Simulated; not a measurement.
# C2H5OSi at 6 levels of theory: results, times and hardware

C2H5OSi has 9 atoms, and is taken here with a charge of +1 and with spin multiplicity 1. A run at the CCSD(T)/def2-TZVPP level (205 basis functions) finished in 64 s, on 2 threads of an Arm Neoverse V2. Every run below took under five minutes.

Neighbour distances include: Si–O 1.81 Å, Si–C 1.79 Å, C–O 1.54 Å, C–C 1.30 Å. Single points, computed with an electronic-structure code. Settings: def2-TZVPP (205 functions). Each run used 2 threads of an Arm Neoverse V2.

| Method | Energy (hartree) | Correlation energy (hartree) | HOMO–LUMO gap (eV) | Wall time | Notes |
| --- | --- | --- | --- | --- | --- |
| PBE-D4 | −443.33762 | – | – | 2.0 s |  |
| r²SCAN-D4 | −443.55634 | – | – | 4.5 s |  |
| B3LYP-D4 | −443.70118 | – | – | 2.5 s |  |
| PBE0-D4 | −443.37020 | – | 6.98 | 2.9 s |  |
| ωB97M-V | −443.58637 | – | – | 9.0 s |  |
| CCSD(T) | −442.91845 | −0.71828 | – | 64 s | 8 frozen orbitals |

At the same numerical settings on the same kind of machine, r²SCAN-D4 took about 2.2 times as long as PBE-D4, ωB97M-V about 4.4 times and CCSD(T) about 31 times.

The CCSD(T) run was launched with `dft run in.yaml --threads 2 --pin off --events-out ev --progress --plain --max-ram 4352MiB`.

Times are wall-clock times, each measured once on a shared host, where other jobs can slow it. The times of the program are those of a development build of December 2026. Unless noted, its times include a search for a lower state from other starts. The results hold for the settings shown, and need not be converged.
